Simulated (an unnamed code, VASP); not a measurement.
# Cs2ZrCl6: results and run times by method

The system is a crystal of composition Cs2ZrCl6. A run at the HSE06 level (9 atoms, 2×2×2 k mesh) took 7.8 min in VASP, with 1 MPI rank on an Intel Xeon Platinum 8488C (Sapphire Rapids).

Starting cell: 9 atoms, space group Fm-3m, edges of 7.451 Å, angles of 60°, 32.51 Å³ per atom. Relaxation of cell and atoms, run with the unnamed code. Settings: plane waves to 420 eV with PAW; a 4×4×4 k mesh; no spin polarisation; PBE. Result: relaxed volume 34.71 Å³/atom, gap 3.70 eV.

Another cell: 9 atoms, space group Fm-3m, edges of 7.182 Å, angles of 60°, 29.11 Å³ per atom. Single point with forces, stress and fields on a grid, computed with VASP 6.6.1. Settings: plane waves to 400 eV with PAW (Cl, Cs_sv, Zr_sv); a 2×2×2 k mesh; no spin polarisation. HSE06 (PRECFOCK = Fast) took 7.8 min with 1 MPI rank on an Intel Xeon Platinum 8488C (Sapphire Rapids). Result: gap 5.05 eV, pressure 3.0 GPa, largest force 0.273 eV/Å.

The time of HSE06 includes a first step with PBE, which took 23 s. A busy host probably lengthened the run of HSE06.

Each step of the HSE06 run was launched with `mpirun -np 1 vasp_std > vasp.out`.

Times are wall-clock times, each measured once on a host shared with other jobs, which makes it rough. The unnamed code was a development build of December 2026. Gaps are read on the k mesh, which can miss the band edges. The results hold for the settings shown, and need not be converged.
